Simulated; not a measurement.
How long does r²SCAN take for C2HPSi?

C2HPSi (SMILES [Si]=CC#P) has 5 atoms, and is taken here as neutral and with spin multiplicity 1. A run at the r²SCAN-D4/def2-SVP level (69 basis functions) needed 0.81 s, on 1 thread of an Intel Xeon 6975P-C (Granite Rapids).

Neighbour distances: C–P 1.57 Å, Si–C 1.80 Å, C–C 1.37 Å, C–H 1.09 Å. Single points, run with an electronic-structure code. Hardware for each run: 1 thread of an Intel Xeon 6975P-C (Granite Rapids).

Method     Basis                    Energy (hartree)  HOMO–LUMO gap (eV)  Wall time  Notes
r²SCAN-D4  def2-SVP (69 functions)  −707.18037        1.39                0.81 s     no search from other starts
HF         STO-3G (29 functions)    −697.70936        –                   0.12 s

No ratio is drawn from the two times, since the runs differ in settings.

The r²SCAN-D4/def2-SVP run was launched with:
    dft run input.yaml --threads 1 --pin off --max-ram 2610MiB --events-out events.jsonl --progress --plain --runs-dir runs

Each time is the wall time of a single run on a shared host, where other jobs can slow it. The program was a development build of December 2026, and later builds may differ in speed. Unless noted, its times include a search for a lower state from other starts. The results hold for the settings shown, and need not be converged.
